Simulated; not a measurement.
# The cost of calculations on AlSi2H3Cl

AlSi2H3Cl (SMILES [Cl][AlH-]1[Si][SiH2]1) has 7 atoms, and is taken here with a charge of −1 and with spin multiplicity 1. A run at the r²SCAN-D4/def2-SVPD level (123 basis functions) finished in 2.3 s, on 2 threads of an Intel Xeon Platinum 8259CL (Cascade Lake). Every run below took under ten seconds.

Neighbour distances include: Al–Cl 2.13 Å, Si–Si 2.23 Å, Al–Si 2.38 to 2.52 Å, Si–H 1.52 Å. Single points, run with an electronic-structure code. Each run used 2 threads of an Intel Xeon Platinum 8259CL (Cascade Lake).

| Method | Basis | Energy (hartree) | HOMO–LUMO gap (eV) | Wall time | Notes |
| --- | --- | --- | --- | --- | --- |
| r²SCAN-D4 | def2-SVPD (123 functions) | −1282.99242 | 1.27 | 2.3 s | no search from other starts |
| HF | STO-3G (39 functions) | −1266.36613 | – | 0.24 s |  |

No ratio is drawn from the two times, since the runs differ in settings.

The r²SCAN-D4/def2-SVPD run was launched with `dft run input.yaml --threads 2 --pin off --max-ram 4350MiB --events-out events.jsonl --progress --plain --runs-dir runs`.

Times are wall-clock times, each measured once on a host shared with other jobs, which makes it rough. The program was a development build of December 2026, and later builds may differ in speed. Unless noted, its times include a search for a lower state from other starts. Results belong to these settings; their convergence is not shown here.
